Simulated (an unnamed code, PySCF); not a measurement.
# The cost of calculations on C3H7ClSi2

C3H7ClSi2 (SMILES ClC1C=C[SiH2][SiH2]1) has 13 atoms, and is taken here as neutral and with spin multiplicity 1.

Neighbour distances include: Si–Si 2.31 Å, C–Cl 1.81 Å, Si–C 1.89 to 1.94 Å, C–C 1.33 to 1.49 Å. Single points, run with the unnamed code. Each run used 4 threads of an Arm Neoverse V1.

| Method | Basis | Energy (hartree) | Wall time | Notes |
| --- | --- | --- | --- | --- |
| r²SCAN-D4 | def2-SVP (131 functions) | −1157.12278 | 2.2 s | no search from other starts |
| HF | STO-3G (49 functions) | −1142.08600 | 0.25 s |  |

No cost ratio is given, since the runs differ in settings.

Another geometry was used too. Neighbour distances include: Si–Si 2.31 Å, C–Cl 1.81 Å, Si–C 1.89 to 1.93 Å, C–C 1.33 to 1.49 Å. NMR calculation with field gradients, computed with PySCF 2.14.0 (with in-house routines). Settings: pcSseg-1 (158 functions); density fitting; PBE0. Result: mean C shielding 70.0 ppm, mean H shielding 26.67 ppm, HOMO–LUMO gap 6.85 eV.

The r²SCAN-D4/def2-SVP run was launched with `dft run input.yaml --threads 4 --pin off --max-ram 7830MiB --events-out events.jsonl --progress --plain --runs-dir runs`.

Each time is the wall time of a single run on a host shared with other jobs, which makes it rough. The times of the unnamed code are those of a development build of December 2026. Unless noted, its times include a search for a lower state from other starts. The results hold for the settings shown, and need not be converged.
